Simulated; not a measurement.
# The cost of calculations on C3HF

C3HF (SMILES [C-]#C[CH]F) has 5 atoms, and is taken here with a charge of −1 and with spin multiplicity 2. A run at the CCSD(T)/def2-SVPD level (91 basis functions) needed 14 s, on 2 threads of an Arm Neoverse V1. Every run below took under a minute.

Neighbour distances: C–F 1.41 Å, C–C 1.28 to 1.36 Å, C–H 1.09 Å. Single points, computed with an electronic-structure code. Settings: unrestricted. Each run used 2 threads of an Arm Neoverse V1.
- PBE0 (def2-TZVPD, 160 functions; also forces): 3.9 s; energy −214.48934 hartree
- MP2 (def2-TZVPPD, 168 functions; 4 frozen orbitals): 3.6 s; energy −214.26307 hartree, correlation energy −0.67988 hartree
- CCSD(T) (def2-SVPD, 91 functions; 4 frozen orbitals): 14 s; energy −213.95149 hartree, correlation energy −0.61530 hartree

No ratio to PBE0/def2-TZVPD is drawn for MP2/def2-TZVPPD or CCSD(T)/def2-SVPD, since the runs differ in settings. The highest filled level lies above zero in at least one run, where the extra charge is then held only by the finite basis. ⟨S²⟩ of the unrestricted determinant reaches 0.94, against 0.75 for a pure spin state.

Another geometry was used too. Neighbour distances: C–F 1.43 Å, C–C 1.26 to 1.35 Å, C–H 1.09 Å. Single point, run with an electronic-structure code. Settings: def2-SVPD (91 functions); unrestricted; no search from other starts. r²SCAN-D4 took 1.8 s on 2 threads of an Arm Neoverse V1. Result: energy −214.37644 hartree.

The CCSD(T)/def2-SVPD run was launched with `dft run input.yaml --threads 2 --pin off --max-ram 4350MiB --events-out events.jsonl --progress --plain --runs-dir runs`.

Each time is the wall time of a single run on a host shared with other jobs, which makes it rough. The program was a development build of December 2026, and later builds may differ in speed. Unless noted, its times include a search for a lower state from other starts. Results belong to these settings; their convergence is not shown here.
